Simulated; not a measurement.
Timings for C2H5NSi: B3LYP5 and B3LYP

C2H5NSi has 9 atoms, and is taken here with a charge of +1 and with spin multiplicity 2. A run at the B3LYP/aug-pcseg-2 level (303 basis functions) finished in 65 s, on 2 threads of an Arm Neoverse V1. Every run below took under five minutes.

Neighbour distances include: Si–C 1.79 to 1.81 Å, C–N 1.35 Å, C–C 1.34 Å, Si–H 1.49 Å. Single points with forces, run with an electronic-structure code. Settings: unrestricted. Each run used 2 threads of an Arm Neoverse V1.

Method  Basis                        Energy (hartree)  Wall time  Notes
B3LYP   aug-pcseg-2 (303 functions)  −423.18207        65 s       density fitting
B3LYP5  aug-cc-pVTZ (303 functions)  −423.03404        20 s

No ratio is drawn from the two times, since the runs differ in settings.

The B3LYP/aug-pcseg-2 run was launched with:
    dft run in.yaml --threads 2 --pin off --events-out ev --progress --plain --max-ram 4352MiB

Times are wall-clock times, each measured once on a host shared with other jobs, which makes it rough. The program was a development build of December 2026, and later builds may differ in speed. Unless noted, its times include a search for a lower state from other starts. The results hold for the settings shown, and need not be converged.
